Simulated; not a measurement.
# CHAlClSi: results and run times by method

CHAlClSi (SMILES [Cl][Al]1[CH]=[Si]1) has 5 atoms, and is taken here as neutral and with spin multiplicity 2. A run at the CCSD(T)/def2-SVP level (73 basis functions) needed 14 s, on 1 thread of an Arm Neoverse N1. Every run below took under a minute.

Neighbour distances include: Al–Cl 2.09 Å, Al–Si 2.36 Å, Si–C 1.76 Å, Al–C 1.89 Å. Single points, computed with an electronic-structure code. Settings: unrestricted. Each run used 1 thread of an Arm Neoverse N1.
- PBE0 (def2-TZVPD, 178 functions; also forces): 29 s; energy −1030.42417 hartree, dipole 0.40 D
- MP2 (def2-TZVPP, 171 functions; 16 frozen orbitals): 29 s; energy −1029.33097 hartree, correlation energy −0.50284 hartree
- CCSD(T) (def2-SVP, 73 functions; 16 frozen orbitals): 14 s; energy −1028.88237 hartree, correlation energy −0.44308 hartree

No ratio to PBE0/def2-TZVPD is drawn for MP2/def2-TZVPP or CCSD(T)/def2-SVP, since the runs differ in settings.

Another geometry was used too. Neighbour distances include: Al–Cl 2.06 Å, Al–Si 2.42 Å, Si–C 1.80 Å, Al–C 1.98 Å. Single point, computed with an electronic-structure code. Settings: def2-SVP (73 functions); unrestricted; no search from other starts. r²SCAN-D4 took 8.4 s on 1 thread of an Arm Neoverse N1. Result: energy −1030.36522 hartree.

The CCSD(T)/def2-SVP run was launched with `dft run input.yaml --threads 1 --pin off --max-ram 2610MiB --events-out events.jsonl --progress --plain --runs-dir runs`.

Times are wall-clock times, each measured once on a host shared with other jobs, which makes it rough. The program was a development build of December 2026, and later builds may differ in speed. Unless noted, its times include a search for a lower state from other starts. Results belong to these settings; their convergence is not shown here.
